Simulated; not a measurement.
What PBE and CCSDT(Q) cost for GaAlHO

GaAlHO has 4 atoms, and is taken here as neutral and with spin multiplicity 2. A run at the CCSDT(Q)/cc-pVDZ level (64 basis functions) took 92 s, on 1 thread of an Arm Neoverse V2. Every run below took under five minutes.

Neighbour distances: Ga–Al 2.31 Å, Al–O 1.65 Å, O–H 0.95 Å. Single points, run with an electronic-structure code. Each run used 1 thread of an Arm Neoverse V2.

Method         Basis                    Energy (hartree)  Correlation energy (hartree)  Dipole (D)  Wall time  Notes
PBE            cc-pVDZ (64 functions)   −2242.56201       –                             –           3.2 s      unrestricted
B97M-V         cc-pVDZ (64 functions)   −2242.60834       –                             –           16 s       unrestricted
r²SCAN         cc-pVDZ (64 functions)   −2242.98739       –                             2.87        40 s       unrestricted; also forces
HF             cc-pVDZ (64 functions)   −2240.57871       –                             –           2.8 s      unrestricted
B3LYP          cc-pVDZ (64 functions)   −2243.13955       –                             –           4.1 s      unrestricted
PBE0           cc-pVDZ (64 functions)   −2242.62000       –                             2.67        6.5 s      unrestricted; also forces
r²SCANh        cc-pVDZ (64 functions)   −2242.97055       –                             –           33 s       unrestricted
B2PLYP         cc-pVDZ (64 functions)   −2242.46662       –                             –           5.5 s      20 frozen orbitals; unrestricted
RPA@PBE        cc-pVDZ (64 functions)   −2241.00747       −0.46777                      –           4.6 s      20 frozen orbitals; unrestricted
MRCISD+Q(9,9)  cc-pVDZ (64 functions)   −2240.88799       –                             –           41 s       frozen core; restricted open-shell
CCSD(T)        def2-SVP (69 functions)  −2240.53059       −0.30876                      –           25 s       20 frozen orbitals; unrestricted
CCSDT(Q)       cc-pVDZ (64 functions)   −2240.89023       −0.31151                      –           92 s       20 frozen orbitals; unrestricted

No ratio to PBE/cc-pVDZ is drawn for the higher levels, because of different settings or searches for a lower state. ⟨S²⟩ of the unrestricted determinant reaches 1.19, against 0.75 for a pure spin state. The T1 diagnostic reaches 0.085, so coupled cluster is less dependable here than usual.

The CCSDT(Q)/cc-pVDZ run was launched with:
    dft run in.yaml --threads 1 --pin off --events-out ev --progress --plain --max-ram 2393MiB

Times are wall-clock times, each measured once on a host shared with other jobs, which makes it rough. The program was a development build of December 2026, and later builds may differ in speed. Unless noted, its times include a search for a lower state from other starts. Results belong to these settings; their convergence is not shown here.
